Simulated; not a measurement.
CKOSi at 2 levels of theory: results, times and hardware

CKOSi (SMILES [O-][Si]1=[C+][K-]1) has 4 atoms, and is taken here with a charge of −1 and with spin multiplicity 1. A run at the r²SCAN-D4/def2-SVPD level (94 basis functions) needed 1.6 s, on 2 threads of an Arm Neoverse V2. Every run below took under ten seconds.

Neighbour distances: K–Si 3.18 Å, K–C 2.79 Å, Si–O 1.55 Å, Si–C 1.73 Å. Single points, run with an electronic-structure code. Each one ran with 2 threads of an Arm Neoverse V2.

Method     Basis                     Energy (hartree)  Wall time  Notes
r²SCAN-D4  def2-SVPD (94 functions)  −1002.29948       1.6 s      no search from other starts
HF         STO-3G (32 functions)     −989.48117        0.14 s

No ratio is drawn from the two times, since the runs differ in settings.

The r²SCAN-D4/def2-SVPD run was launched with:
    dft run input.yaml --threads 2 --pin off --max-ram 4350MiB --events-out events.jsonl --progress --plain --runs-dir runs

Each time is the wall time of a single run on a host shared with other jobs, which makes it rough. The program was a development build of December 2026, and later builds may differ in speed. Unless noted, its times include a search for a lower state from other starts. Results belong to these settings; their convergence is not shown here.
